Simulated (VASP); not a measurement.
# What PBE and r²SCAN cost for Li5H

The system is a slab of composition Li5H. A run at the r²SCAN level (6 atoms, 8×8×1 k mesh) needed 7.2 min in VASP, with 1 MPI rank on an Intel Xeon 6975P-C (Granite Rapids). Every run below took under ten minutes.

Cell: 6 atoms, edges of 3.477, 3.477 and 25.954 Å, angles of 90°. Single point with forces and stress, computed with VASP 6.6.1. Settings: plane waves to 520 eV with PAW (H, Li_sv); an 8×8×1 k mesh; no spin polarisation. r²SCAN took 7.2 min with 1 MPI rank on an Intel Xeon 6975P-C (Granite Rapids). Result: no gap, largest force 0.047 eV/Å.

The time of r²SCAN includes a first step with PBE, which took 52 s.

Another structure of this composition: 6 atoms, edges of 3.440, 3.440 and 20.000 Å, angles of 90°. Single point with forces and stress, computed with VASP 6.6.1. Settings: plane waves to 650 eV with PAW (H, Li_sv); an 8×8×1 k mesh; no spin polarisation. PBE took 1.8 min with 1 MPI rank on an Intel Xeon (Emerald Rapids). Result: no gap, largest force 1.272 eV/Å.

The forces show that the atoms are well away from equilibrium.

Each step of the r²SCAN run was launched with `mpirun -np 1 vasp_std > vasp.out`.

Each time is the wall time of a single run on a host shared with other jobs, which makes it rough. Results belong to these settings; their convergence is not shown here.
